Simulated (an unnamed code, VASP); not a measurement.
# As3F at 2 levels of theory: results, times and hardware

The system is a crystal of composition As3F. A relaxation of cell and atoms at the r²SCAN level (4 atoms, 8×8×8 k mesh) took 5.6 min in VASP, with 1 MPI rank on an AMD EPYC 9R45 (Zen 5).

Starting cell: 4 atoms, space group Pm-3m, edges of 4.190 Å, angles of 90°, 18.39 Å³ per atom. Relaxation of cell and atoms, run with VASP 6.6.1. Settings: plane waves to 600 eV with PAW (As, F); an 8×8×8 k mesh; no spin polarisation. r²SCAN took 5.6 min with 1 MPI rank on an AMD EPYC 9R45 (Zen 5). Result: relaxed volume 16.18 Å³/atom, no gap.

The time of r²SCAN includes a first step with PBE, which took 22 s.

Starting cell: 4 atoms, space group Pm-3m, edges of 4.518 Å, angles of 90°, 23.06 Å³ per atom. Relaxation of cell and atoms, computed with the unnamed code. Settings: plane waves to 420 eV with PAW; a 10×10×10 k mesh; no spin polarisation; PBE. Result: relaxed volume 23.65 Å³/atom, no gap.

Each step of the r²SCAN run was launched with `mpirun -np 1 vasp_std > vasp.out`.

Times are wall-clock times, each measured once on a host shared with other jobs, which makes it rough. The unnamed code was a development build of December 2026. The results hold for the settings shown, and need not be converged.
